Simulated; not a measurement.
# How long does r²SCAN take for CHAlBP?

CHAlBP has 5 atoms, and is taken here with a charge of +1 and with spin multiplicity 2. A run at the r²SCAN-D4/def2-SVP level (69 basis functions) needed 2.9 s, on 1 thread of an Intel Xeon 6975P-C (Granite Rapids). Every run below took under ten seconds.

Neighbour distances: C–P 1.68 Å, Al–B 2.00 Å, B–C 1.36 Å, P–H 1.42 Å. Single points, computed with an electronic-structure code. Settings: unrestricted. Each one ran with 1 thread of an Intel Xeon 6975P-C (Granite Rapids).
- r²SCAN-D4 (def2-SVP, 69 functions; no search from other starts): 2.9 s; energy −646.58653 hartree
- HF (STO-3G, 29 functions): 0.98 s; energy −637.99162 hartree

No cost ratio is given, since the runs differ in settings. ⟨S²⟩ of the unrestricted determinant reaches 1.72, against 0.75 for a pure spin state.

The r²SCAN-D4/def2-SVP run was launched with `dft run input.yaml --threads 1 --pin off --max-ram 2610MiB --events-out events.jsonl --progress --plain --runs-dir runs`.

Times are wall-clock times, each measured once on a host shared with other jobs, which makes it rough. The times of the program are those of a development build of December 2026. Unless noted, its times include a search for a lower state from other starts. Results belong to these settings; their convergence is not shown here.
